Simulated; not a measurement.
# Timings for ZnSnSiH4O: MP2 and CCSD(T)

ZnSnSiH4O has 8 atoms, and is taken here as neutral and with spin multiplicity 1. A run at the CCSD(T)/def2-SVP level (109 basis functions) needed 25 s, on 2 threads of an Arm Neoverse V2.

Neighbour distances include: Zn–Sn 2.95 Å, Sn–Si 2.56 Å, Sn–O 2.51 Å, Zn–O 1.82 Å. Single points, run with an electronic-structure code. Settings: core potential. Hardware for each run: 2 threads of an Arm Neoverse V2.

| Method | Basis | Energy (hartree) | Correlation energy (hartree) | Wall time | Notes |
| --- | --- | --- | --- | --- | --- |
| MP2 | def2-TZVPP (243 functions) | −2358.85986 | −1.52851 | 11 s | 15 frozen orbitals |
| CCSD(T) | def2-SVP (109 functions) | −2357.68225 | −0.80120 | 25 s | 15 frozen orbitals |

No cost ratio is given, since the runs differ in settings.

The CCSD(T)/def2-SVP run was launched with `dft run input.yaml --threads 2 --pin off --max-ram 4350MiB --events-out events.jsonl --progress --plain --runs-dir runs`.

Times are wall-clock times, each measured once on a shared host, where other jobs can slow it. The program was a development build of December 2026, and later builds may differ in speed. Unless noted, its times include a search for a lower state from other starts. Results belong to these settings; their convergence is not shown here.
